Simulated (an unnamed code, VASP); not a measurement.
How long does r²SCAN take for KAsH6?

The system is a crystal of composition KAsH6. A relaxation of cell and atoms at the r²SCAN+rVV10 level (8 atoms, 6×6×6 k mesh) needed 37 min in VASP, with 1 MPI rank on an Intel Xeon Platinum 8481C (Sapphire Rapids).

Starting cell: 8 atoms, space group Fm-3m, edges of 5.947 Å, angles of 60°, 18.59 Å³ per atom. Relaxation of cell and atoms, computed with VASP 6.6.1. Settings: plane waves to 550 eV with PAW (As, H, K_sv); a 6×6×6 k mesh; no spin polarisation. r²SCAN+rVV10 took 37 min with 1 MPI rank on an Intel Xeon Platinum 8481C (Sapphire Rapids). Result: relaxed volume 18.38 Å³/atom, gap 1.54 eV.

The time of r²SCAN+rVV10 includes a first relaxation with PBE, which took 5.9 min.

Starting cell: 8 atoms, space group P1, edges of 6.028, 5.926 and 5.964 Å, angles of 60°, 60° and 59.5°, 18.77 Å³ per atom. Relaxation of cell and atoms, run with the unnamed code. Further output: fields on a grid. Settings: plane waves to 420 eV with PAW; a 4×4×4 k mesh; no spin polarisation. PBEsol result: relaxed volume 10.48 Å³/atom, gap 0.42 eV.

Each step of the r²SCAN+rVV10 run was launched with:
    mpirun -np 1 vasp_std > vasp.out

Times are wall-clock times, each measured once on a shared host, where other jobs can slow it. Gaps are read on the k mesh, which can miss the band edges. Results belong to these settings; their convergence is not shown here.
